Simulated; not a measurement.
# Timings for C4H6BNS: r²SCAN, CCSD(T) and more

C4H6BNS (SMILES Bc1c[nH]cc1S) has 13 atoms, and is taken here as neutral and with spin multiplicity 1. A run at the CCSD(T)/def2-SVP level (132 basis functions) took 9.6 s, on 2 threads of an Intel Xeon 6975P-C (Granite Rapids).

Neighbour distances include: C–S 1.77 Å, C–N 1.35 to 1.39 Å, C–C 1.38 to 1.46 Å, B–C 1.51 Å. Single points, run with an electronic-structure code. Each one ran with 2 threads of an Intel Xeon 6975P-C (Granite Rapids).

| Method | Basis | Energy (hartree) | Correlation energy (hartree) | Wall time | Notes |
| --- | --- | --- | --- | --- | --- |
| MP2 | def2-TZVPP (312 functions) | −632.81425 | −1.11470 | 7.8 s | 11 frozen orbitals |
| CCSD(T) | def2-SVP (132 functions) | −632.29762 | −0.99323 | 9.6 s | 11 frozen orbitals |

No cost ratio is given, since the runs differ in settings.

Another geometry was used too. Neighbour distances include: C–S 1.75 Å, C–N 1.34 to 1.37 Å, C–C 1.37 to 1.44 Å, B–C 1.52 Å. Single point, computed with an electronic-structure code. Settings: def2-SVP (132 functions); no search from other starts. r²SCAN-D4 took 1.6 s on 2 threads of an Intel Xeon 6975P-C (Granite Rapids). Result: energy −633.34492 hartree, HOMO–LUMO gap 3.02 eV.

The CCSD(T)/def2-SVP run was launched with `dft run input.yaml --threads 2 --pin off --max-ram 5220MiB --events-out events.jsonl --progress --plain --runs-dir runs`.

Times are wall-clock times, each measured once on a shared host, where other jobs can slow it. The program was a development build of December 2026, and later builds may differ in speed. Unless noted, its times include a search for a lower state from other starts. Results belong to these settings; their convergence is not shown here.
